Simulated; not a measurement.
# The cost of calculations on RhNi3

The system is a crystal of composition RhNi3. A run at the r²SCAN level (8 atoms, 12×12×10 k mesh) finished in 2.2 min, on 4 threads of an Intel Xeon Platinum 8559C (Emerald Rapids).

Cell: 8 atoms, space group P6_3/mmc, edges of 5.143, 5.143 and 4.149 Å, angles of 90°, 90° and 120°, 11.88 Å³ per atom. Single points with forces, stress, bands on a path, DOS, Bader charges and populations, run with an electronic-structure code. Settings: a 12×12×10 k mesh; spin-polarised. Each run used 4 threads of an Intel Xeon Platinum 8559C (Emerald Rapids).

| Method | Basis | Gap (eV) | Pressure (GPa) | Largest force (eV/Å) | Net moment (μB) | Wall time | Notes |
| --- | --- | --- | --- | --- | --- | --- | --- |
| PBE | PAW, 420 eV | none | 0.0 | 0.001 | 6.41 | 45 s | started from an earlier run |
| r²SCAN | PAW, 500 eV | none | −6.7 | 0.005 | 7.04 | 2.2 min | also fields on a grid |

No cost ratio is given, since the runs differ in settings.

The r²SCAN run was launched with `dft run input.yaml --threads 4 --pin off --max-ram 8192MiB --backend cpu --events-out ev --progress --plain --runs-dir out`.

Times are wall-clock times, each measured once on a host shared with other jobs, which makes it rough. The program was a development build of December 2026, and later builds may differ in speed. With spin, its times can include a search for a lower state. Some runs may not have reached the lowest state. Results belong to these settings; their convergence is not shown here.
